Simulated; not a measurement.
# How long does CCSD(T) take for GeSiH5SBr?

GeSiH5SBr (SMILES S[SiH]([GeH3])Br) has 9 atoms, and is taken here as neutral and with spin multiplicity 1. A run at the CCSD(T)/def2-SVP level (125 basis functions) took 11 s, on 2 threads of an Intel Xeon 6975P-C (Granite Rapids). Every run below took under a minute.

Neighbour distances include: Si–Br 2.25 Å, Ge–Si 2.40 Å, Si–S 2.17 Å, Ge–H 1.54 to 1.55 Å. Single points, computed with an electronic-structure code. Each run used 2 threads of an Intel Xeon 6975P-C (Granite Rapids).

| Method | Basis | Energy (hartree) | Correlation energy (hartree) | Wall time | Notes |
| --- | --- | --- | --- | --- | --- |
| MP2 | def2-TZVPP (250 functions) | −5338.09743 | −0.83671 | 6.0 s | 28 frozen orbitals |
| CCSD(T) | def2-SVP (125 functions) | −5337.18838 | −0.75311 | 11 s | 28 frozen orbitals |

No cost ratio is given, since the runs differ in settings.

Another geometry was used too. Neighbour distances include: Si–Br 2.22 Å, Ge–Si 2.33 Å, Si–S 2.15 Å, Ge–H 1.49 to 1.50 Å. Single point, computed with an electronic-structure code. Settings: def2-SVP (125 functions); no search from other starts. r²SCAN-D4 took 1.4 s on 2 threads of an Intel Xeon 6975P-C (Granite Rapids). Result: energy −5341.06519 hartree, HOMO–LUMO gap 5.41 eV.

The CCSD(T)/def2-SVP run was launched with `dft run input.yaml --threads 2 --pin off --max-ram 5220MiB --events-out events.jsonl --progress --plain --runs-dir runs`.

Each time is the wall time of a single run on a shared host, where other jobs can slow it. The program was a development build of December 2026, and later builds may differ in speed. Unless noted, its times include a search for a lower state from other starts. Results belong to these settings; their convergence is not shown here.
